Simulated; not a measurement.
# The cost of calculations on Y31FeO48

The system is a supercell of composition Y31FeO48 with a charge of +1 per cell. A run at the HSE06 level (80 atoms, 1×1×1 shifted k mesh) took 2.1 min, on one NVIDIA H100 GPU and 4 threads of an AMD EPYC 7R13 (Zen 3). Every run below took under five minutes.

Cell: 80 atoms, edges of 10.544 Å, angles of 90°, 14.65 Å³ per atom. Single point with forces, populations, fields on a grid and analysis of states, computed with an electronic-structure code. Settings: plane waves to 420 eV with PAW; a 1×1×1 shifted k mesh; no spin polarisation; symmetry off. HSE06 took 2.1 min on one NVIDIA H100 GPU and 4 threads of an AMD EPYC 7R13 (Zen 3). Result: gap 2.69 eV, largest force 0.407 eV/Å.

Starting cell: 80 atoms, edges of 10.544 Å, angles of 90°, 14.65 Å³ per atom. Its atoms' positions may differ from those above. Relaxation of the atoms, run with an electronic-structure code. Further output: populations. Settings: plane waves to 420 eV with PAW; a 1×1×1 shifted k mesh; spin-polarised; symmetry off. PBEsol took 23 s on one NVIDIA H100 GPU and 4 threads of an AMD EPYC 7R13 (Zen 3). Result: gap 0.96 eV, net moment 4.00 μB.

The HSE06 run was launched with `dft run in.yaml --threads 4 --pin off --max-ram 42750MiB --runs-dir r --events-out ev --progress --plain --backend cuda --devices 0, --max-vram 37GiB`.

Each time is the wall time of a single run on a shared host, where other jobs can slow it. Other jobs may have used the GPU too. The times of the program are those of a development build of December 2026. With spin, its times can include a search for a lower state. Gaps lie between the cell's highest filled and lowest empty level on the k mesh. Results belong to these settings; their convergence is not shown here.
